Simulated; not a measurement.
The cost of calculations on La2F6

La2F6 has 8 atoms, and is taken here with a charge of +1 and with spin multiplicity 2. A run at the PBE0-D4/def2-TZVP level (266 basis functions) needed 69 s, on 4 threads of an Arm Neoverse N1. Every run below took under five minutes.

Neighbour distances: La–La 3.84 Å, La–F 2.14 to 2.35 Å. Single points, computed with an electronic-structure code. Settings: def2-TZVP (266 functions); unrestricted; no search from other starts; core potential. Hardware for each run: 4 threads of an Arm Neoverse N1.

Method   Energy (hartree)  Wall time  Notes
PBE-D4   −662.16793        20 s       started from an earlier run
PBE0-D4  −662.06919        69 s

No cost ratio is given, since the runs differ in settings.

The PBE0-D4 run was launched with:
    dft run in.yaml --threads 4 --pin off --events-out ev --progress --plain --max-ram 4787MiB

Each time is the wall time of a single run on a host shared with other jobs, which makes it rough. The times of the program are those of a development build of December 2026. The results hold for the settings shown, and need not be converged.
